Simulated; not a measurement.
# How long does r²SCAN take for C2H4BrNa?

C2H4BrNa (SMILES C[CH+][Na-][Br]) has 8 atoms, and is taken here as neutral and with spin multiplicity 1. A run at the r²SCAN-D4/def2-SVP level (95 basis functions) took 5.7 s, on 1 thread of an Intel Xeon at 2.5 GHz (Skylake/Cascade Lake). Every run below took under ten seconds.

Neighbour distances: Na–Br 2.59 Å, Na–C 2.46 Å, C–C 1.42 Å, C–H 1.09 to 1.13 Å. Single points, run with an electronic-structure code. Hardware for each run: 1 thread of an Intel Xeon at 2.5 GHz (Skylake/Cascade Lake).
- r²SCAN-D4 (def2-SVP, 95 functions; no search from other starts): 5.7 s; energy −2814.50098 hartree
- HF (STO-3G, 41 functions): 0.91 s; energy −2781.57486 hartree

No ratio is drawn from the two times, since the runs differ in settings.

The r²SCAN-D4/def2-SVP run was launched with `dft run input.yaml --threads 1 --pin off --max-ram 2610MiB --events-out events.jsonl --progress --plain --runs-dir runs`.

Times are wall-clock times, each measured once on a shared host, where other jobs can slow it. The program was a development build of December 2026, and later builds may differ in speed. Unless noted, its times include a search for a lower state from other starts. The results hold for the settings shown, and need not be converged.
